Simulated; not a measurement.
How long does PBE0 take for Al6Si?

Al6Si has 7 atoms, and is taken here with a charge of −1 and with spin multiplicity 2. A run at the PBE0-D4/def2-TZVPD level (301 basis functions) needed 48 s, on 4 threads of an Arm Neoverse V1, building on an earlier run. Every run below took under a minute.

Neighbour distances: Al–Si 2.52 to 2.58 Å, Al–Al 2.55 to 2.93 Å. Single points, run with an electronic-structure code. Settings: def2-TZVPD (301 functions); unrestricted; no search from other starts; started from an earlier run. Each run used 4 threads of an Arm Neoverse V1.

Method   Energy (hartree)  Wall time  Notes
PBE-D4   −1743.31312       18 s       also forces
PBE0-D4  −1743.44392       48 s

No cost ratio is given, since the runs differ in settings.

The PBE0-D4 run was launched with:
    dft run in.yaml --threads 4 --pin off --events-out ev --progress --plain --max-ram 4787MiB

Each time is the wall time of a single run on a shared host, where other jobs can slow it. The program was a development build of December 2026, and later builds may differ in speed. Results belong to these settings; their convergence is not shown here.
